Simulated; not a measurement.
# Timings for Au3CuAl12: PBEsol and r²SCAN

The system is a crystal of composition Au3CuAl12. A relaxation of cell and atoms at the r²SCAN level (16 atoms, 6×6×6 k mesh) took 4.6 min, on 2 threads of an Arm Neoverse V1. Every run below took under five minutes.

Starting cell: 16 atoms, space group P4/mmm, edges of 5.711, 5.711 and 7.762 Å, angles of 90°, 15.83 Å³ per atom. Relaxation of cell and atoms, computed with an electronic-structure code. Settings: plane waves to 500 eV with PAW; a 6×6×6 k mesh; no spin polarisation. r²SCAN took 4.6 min on 2 threads of an Arm Neoverse V1. Result: relaxed volume 15.83 Å³/atom, no gap.

Starting cell: 16 atoms, space group P4/mmm, edges of 5.726, 5.726 and 7.751 Å, angles of 90°, 15.88 Å³ per atom. Relaxation of cell and atoms, computed with an electronic-structure code. Settings: plane waves to 420 eV with PAW; a 6×6×6 k mesh; no spin polarisation. PBEsol took 1.9 min on 2 threads of an Intel Xeon Platinum 8488C (Sapphire Rapids). Result: relaxed volume 15.88 Å³/atom, no gap.

The r²SCAN run was launched with `dft run input.yaml --threads 2 --pin off --max-ram 5120MiB --backend cpu --events-out ev --progress --plain --runs-dir out`.

Times are wall-clock times, each measured once on a host shared with other jobs, which makes it rough. The times of the program are those of a development build of December 2026. The results hold for the settings shown, and need not be converged.
